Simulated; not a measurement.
# What HF and r²SCAN cost for CH3BClMg

CH3BClMg (SMILES [BH2-]=[CH][Mg][Cl]) has 7 atoms, and is taken here with a charge of −1 and with spin multiplicity 1. A run at the r²SCAN-D4/def2-SVPD level (112 basis functions) needed 1.9 s, on 2 threads of an Arm Neoverse V1. Every run below took under ten seconds.

Neighbour distances include: Mg–Cl 2.39 Å, Mg–C 2.03 Å, B–C 1.44 Å, C–H 1.10 Å. Single points, computed with an electronic-structure code. Hardware for each run: 2 threads of an Arm Neoverse V1.

| Method | Basis | Energy (hartree) | Wall time | Notes |
| --- | --- | --- | --- | --- |
| r²SCAN-D4 | def2-SVPD (112 functions) | −724.74988 | 1.9 s | no search from other starts |
| HF | STO-3G (31 functions) | −715.11131 | 0.12 s |  |

No cost ratio is given, since the runs differ in settings.

The r²SCAN-D4/def2-SVPD run was launched with `dft run input.yaml --threads 2 --pin off --max-ram 4350MiB --events-out events.jsonl --progress --plain --runs-dir runs`.

Each time is the wall time of a single run on a shared host, where other jobs can slow it. The times of the program are those of a development build of December 2026. Unless noted, its times include a search for a lower state from other starts. The results hold for the settings shown, and need not be converged.
